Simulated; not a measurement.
# C2H7BrSSi at 3 levels of theory: results, times and hardware

C2H7BrSSi (SMILES C[SiH](S)CBr) has 12 atoms, and is taken here as neutral and with spin multiplicity 1. A run at the CCSD(T)/def2-SVP level (131 basis functions) finished in 29 s, on 2 threads of an AMD EPYC 7R43 (Zen 3).

Neighbour distances include: C–Br 1.98 Å, Si–S 2.17 Å, Si–C 1.88 to 1.90 Å, S–H 1.35 Å. Single points, run with an electronic-structure code. Hardware for each run: 2 threads of an AMD EPYC 7R43 (Zen 3).
- MP2 (def2-TZVPP, 292 functions; 21 frozen orbitals): 14 s; energy −3339.72782 hartree, correlation energy −0.93055 hartree
- CCSD(T) (def2-SVP, 131 functions; 21 frozen orbitals): 29 s; energy −3338.97858 hartree, correlation energy −0.82895 hartree

No ratio is drawn from the two times, since the runs differ in settings.

Another geometry was used too. Neighbour distances include: C–Br 1.95 Å, Si–S 2.16 Å, Si–C 1.89 to 1.90 Å, S–H 1.32 Å. Single point, run with an electronic-structure code. Settings: def2-SVP (131 functions); no search from other starts. r²SCAN-D4 took 3.3 s on 2 threads of an AMD EPYC 7R43 (Zen 3). Result: energy −3341.61603 hartree, HOMO–LUMO gap 5.30 eV.

The CCSD(T)/def2-SVP run was launched with `dft run input.yaml --threads 2 --pin off --max-ram 5220MiB --events-out events.jsonl --progress --plain --runs-dir runs`.

Times are wall-clock times, each measured once on a shared host, where other jobs can slow it. The times of the program are those of a development build of December 2026. Unless noted, its times include a search for a lower state from other starts. Results belong to these settings; their convergence is not shown here.
